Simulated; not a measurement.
# C4H6N2Se: results and run times by method

C4H6N2Se (SMILES Nc1cc[se]c1N) has 13 atoms, and is taken here as neutral and with spin multiplicity 1. A run at the CCSD(T)/def2-SVP level (146 basis functions) took 1.9 min, on 2 threads of an Intel Xeon at 2.5 GHz (Skylake/Cascade Lake). Every run below took under five minutes.

Neighbour distances include: C–Se 1.86 to 1.91 Å, C–N 1.39 to 1.40 Å, C–C 1.37 to 1.44 Å, N–H 1.02 Å. Single points, run with an electronic-structure code. Each one ran with 2 threads of an Intel Xeon at 2.5 GHz (Skylake/Cascade Lake).
- PBE0 (def2-SVPD, 209 functions; also forces): 24 s; energy −2666.01979 hartree, HOMO–LUMO gap 5.23 eV, dipole 1.16 D
- MP2 (def2-TZVPP, 318 functions; 15 frozen orbitals): 41 s; energy −2665.10750 hartree, correlation energy −1.33631 hartree
- CCSD(T) (def2-SVP, 146 functions; 15 frozen orbitals): 1.9 min; energy −2664.35205 hartree, correlation energy −1.17893 hartree

No ratio to PBE0/def2-SVPD is drawn for MP2/def2-TZVPP or CCSD(T)/def2-SVP, since the runs differ in settings.

Another geometry was used too. Neighbour distances include: C–Se 1.86 to 1.90 Å, C–N 1.40 Å, C–C 1.35 to 1.42 Å, N–H 1.01 Å. Single point, computed with an electronic-structure code. Settings: def2-SVP (146 functions); no search from other starts. r²SCAN-D4 took 6.6 s on 2 threads of an Intel Xeon at 2.5 GHz (Skylake/Cascade Lake). Result: energy −2666.42843 hartree, HOMO–LUMO gap 3.56 eV.

The CCSD(T)/def2-SVP run was launched with `dft run input.yaml --threads 2 --pin off --max-ram 5220MiB --events-out events.jsonl --progress --plain --runs-dir runs`.

Each time is the wall time of a single run on a host shared with other jobs, which makes it rough. The times of the program are those of a development build of December 2026. Unless noted, its times include a search for a lower state from other starts. The results hold for the settings shown, and need not be converged.
